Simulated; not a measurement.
# What PBE and HSE06 cost for SrTiO3

The system is a crystal of composition SrTiO3. A run at the HSE06 level (5 atoms, 4×4×4 k mesh) took 34 s, on one NVIDIA H100 GPU and 2 threads of an AMD EPYC 7R13 (Zen 3).

Cell: 5 atoms, space group P4mm, edges of 3.904, 3.904 and 3.923 Å, angles of 90°, 11.96 Å³ per atom. Single points with forces, stress and bands on a path, run with an electronic-structure code. Settings: no spin polarisation.

| Method | Basis | k mesh | Gap (eV) | Pressure (GPa) | Largest force (eV/Å) | Wall time | Hardware | Notes |
| --- | --- | --- | --- | --- | --- | --- | --- | --- |
| PBE | PAW, 420 eV | 6×6×6 | 1.90 | 4.0 | 0.045 | 5.2 s | 2 threads, AMD EPYC 7R13 (Zen 3) | also fields on a grid |
| r²SCAN | PAW, 500 eV | 6×6×6 | 2.28 | 0.0 | 0.000 | 7.5 s | 2 threads, AMD EPYC 7R13 (Zen 3) |  |
| HSE06 | PAW, 420 eV | 4×4×4 | 3.35 | −1.7 | 0.130 | 34 s | 1 × NVIDIA H100 + 2 threads, AMD EPYC 7R13 (Zen 3) |  |
| PBE0 | PAW, 420 eV | 4×4×4 | 4.10 | −1.9 | 0.136 | 33 s | 1 × NVIDIA H100 + 2 threads, AMD EPYC 7R13 (Zen 3) | also fields on a grid |

No ratio to PBE is drawn for r²SCAN, HSE06 or PBE0, since the runs differ in hardware or settings.

Starting cell: 5 atoms, space group P4mm, edges of 3.899, 3.899 and 4.008 Å, angles of 90°, 12.18 Å³ per atom. Relaxations of cell and atoms, computed with an electronic-structure code. Settings: a 6×6×6 k mesh; no spin polarisation. Hardware for each run: 4 threads of an Intel Xeon 6975P-C (Granite Rapids).

| Method | Basis | Relaxed volume (Å³/atom) | Gap (eV) | Wall time |
| --- | --- | --- | --- | --- |
| PBE | PAW, 420 eV | 12.33 | 1.90 | 6.8 s |
| r²SCAN | PAW, 500 eV | 11.96 | 2.28 | 12 s |

No cost ratio is given, since the runs differ in settings.

The r²SCAN (relaxation) run was launched with `dft run input.yaml --threads 4 --pin off --max-ram 6144MiB --backend cpu --events-out ev --progress --plain --runs-dir out`.

Each time is the wall time of a single run on a shared host, where other jobs can slow it. Other jobs may have used the GPU too. The times of the program are those of a development build of December 2026. Gaps are read on the k mesh, which can miss the band edges. The results hold for the settings shown, and need not be converged.
